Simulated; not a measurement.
# The cost of calculations on InSi2H4

InSi2H4 (SMILES [SiH2]=[SiH][InH]) has 7 atoms, and is taken here as neutral and with spin multiplicity 2. A run at the r²SCAN-D4/def2-SVP level (82 basis functions) took 2.4 s, on 1 thread of an AMD EPYC 9R45 (Zen 5). Every run below took under ten seconds.

Neighbour distances: In–Si 2.94 Å, Si–Si 2.26 Å, In–H 2.09 Å, Si–H 1.48 to 1.54 Å. Single points, computed with an electronic-structure code. Settings: unrestricted. Each one ran with 1 thread of an AMD EPYC 9R45 (Zen 5).
- r²SCAN-D4 (def2-SVP, 82 functions; no search from other starts; core potential): 2.4 s; energy −771.23790 hartree
- HF (STO-3G, 49 functions): 2.5 s; energy −6256.18880 hartree

No ratio is drawn from the two times, since the runs differ in settings. ⟨S²⟩ of the unrestricted determinant reaches 1.01, against 0.75 for a pure spin state.

The r²SCAN-D4/def2-SVP run was launched with `dft run input.yaml --threads 1 --pin off --max-ram 2610MiB --events-out events.jsonl --progress --plain --runs-dir runs`.

Each time is the wall time of a single run on a shared host, where other jobs can slow it. The times of the program are those of a development build of December 2026. Unless noted, its times include a search for a lower state from other starts. Results belong to these settings; their convergence is not shown here.
